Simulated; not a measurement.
# C4H7GeNO: results and run times by method

C4H7GeNO (SMILES Cc1cn[c]([GeH3])o1) has 14 atoms, and is taken here as neutral and with spin multiplicity 1. A run at the CCSD(T)/def2-SVP level (151 basis functions) needed 3.7 min, on 2 threads of an AMD EPYC (Zen 3). Every run below took under five minutes.

Neighbour distances include: Ge–C 1.95 Å, C–O 1.37 to 1.38 Å, C–N 1.31 to 1.39 Å, C–C 1.38 to 1.48 Å. Single points, run with an electronic-structure code. Each one ran with 2 threads of an AMD EPYC (Zen 3).
- MP2 (def2-TZVPP, 332 functions; 15 frozen orbitals): 67 s; energy −2361.64272 hartree, correlation energy −1.33772 hartree
- CCSD(T) (def2-SVP, 151 functions; 15 frozen orbitals): 3.7 min; energy −2360.90931 hartree, correlation energy −1.19224 hartree

No ratio is drawn from the two times, since the runs differ in settings.

Another geometry was used too. Neighbour distances include: Ge–C 1.92 Å, C–O 1.35 to 1.36 Å, C–N 1.30 to 1.36 Å, C–C 1.36 to 1.48 Å. Single point, computed with an electronic-structure code. Settings: def2-SVP (151 functions); no search from other starts. r²SCAN-D4 took 7.5 s on 2 threads of an AMD EPYC (Zen 3). Result: energy −2362.95734 hartree, HOMO–LUMO gap 4.98 eV.

The CCSD(T)/def2-SVP run was launched with `dft run input.yaml --threads 2 --pin off --max-ram 5220MiB --events-out events.jsonl --progress --plain --runs-dir runs`.

Times are wall-clock times, each measured once on a shared host, where other jobs can slow it. The times of the program are those of a development build of December 2026. Unless noted, its times include a search for a lower state from other starts. Results belong to these settings; their convergence is not shown here.
